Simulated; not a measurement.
# Timings for CH3OS: PBE, CCSD(T) and more

CH3OS has 6 atoms, and is taken here with a charge of −1 and with spin multiplicity 1. A run at the CCSD(T)/def2-TZVPPD level (179 basis functions) needed 35 s, on 2 threads of an Arm Neoverse V2. Every run below took under a minute.

Neighbour distances: S–O 1.89 Å, C–S 1.64 Å, O–H 0.96 Å, C–H 1.09 Å. Single points, run with an electronic-structure code. Settings: def2-TZVPPD (179 functions). Each run used 2 threads of an Arm Neoverse V2.
- PBE-D4: 1.6 s; energy −513.07750 hartree
- r²SCAN-D4: 3.1 s; energy −513.27973 hartree
- B3LYP-D4: 2.2 s; energy −513.39791 hartree
- PBE0-D4: 2.2 s; energy −513.09984 hartree, HOMO–LUMO gap 4.55 eV
- ωB97M-V: 7.5 s; energy −513.29822 hartree
- CCSD(T) (7 frozen orbitals): 35 s; energy −512.67815 hartree, correlation energy −0.68241 hartree

With matching settings and hardware, r²SCAN-D4 took about 2.0 times as long as PBE-D4, ωB97M-V about 4.8 times and CCSD(T) about 23 times.

The CCSD(T) run was launched with `dft run in.yaml --threads 2 --pin off --events-out ev --progress --plain --max-ram 4352MiB`.

Times are wall-clock times, each measured once on a shared host, where other jobs can slow it. The program was a development build of December 2026, and later builds may differ in speed. Unless noted, its times include a search for a lower state from other starts. Results belong to these settings; their convergence is not shown here.
